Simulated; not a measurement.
# Timings for AlSi2H6OF: HF and r²SCAN

AlSi2H6OF (SMILES [F][AlH][SiH2]O[SiH3]) has 11 atoms, and is taken here as neutral and with spin multiplicity 1. A run at the r²SCAN-D4/def2-SVP level (112 basis functions) took 1.0 s, on 2 threads of an Intel Xeon 6975P-C (Granite Rapids).

Neighbour distances include: Al–Si 2.43 Å, Al–F 1.65 Å, Si–O 1.62 to 1.64 Å, Si–H 1.46 to 1.48 Å. Single points, run with an electronic-structure code. Each one ran with 2 threads of an Intel Xeon 6975P-C (Granite Rapids).

| Method | Basis | Energy (hartree) | HOMO–LUMO gap (eV) | Wall time | Notes |
| --- | --- | --- | --- | --- | --- |
| r²SCAN-D4 | def2-SVP (112 functions) | −999.64424 | 4.20 | 1.0 s | no search from other starts |
| HF | STO-3G (43 functions) | −985.65731 | – | 0.14 s |  |

No cost ratio is given, since the runs differ in settings.

The r²SCAN-D4/def2-SVP run was launched with `dft run input.yaml --threads 2 --pin off --max-ram 4350MiB --events-out events.jsonl --progress --plain --runs-dir runs`.

Each time is the wall time of a single run on a host shared with other jobs, which makes it rough. The program was a development build of December 2026, and later builds may differ in speed. Unless noted, its times include a search for a lower state from other starts. The results hold for the settings shown, and need not be converged.
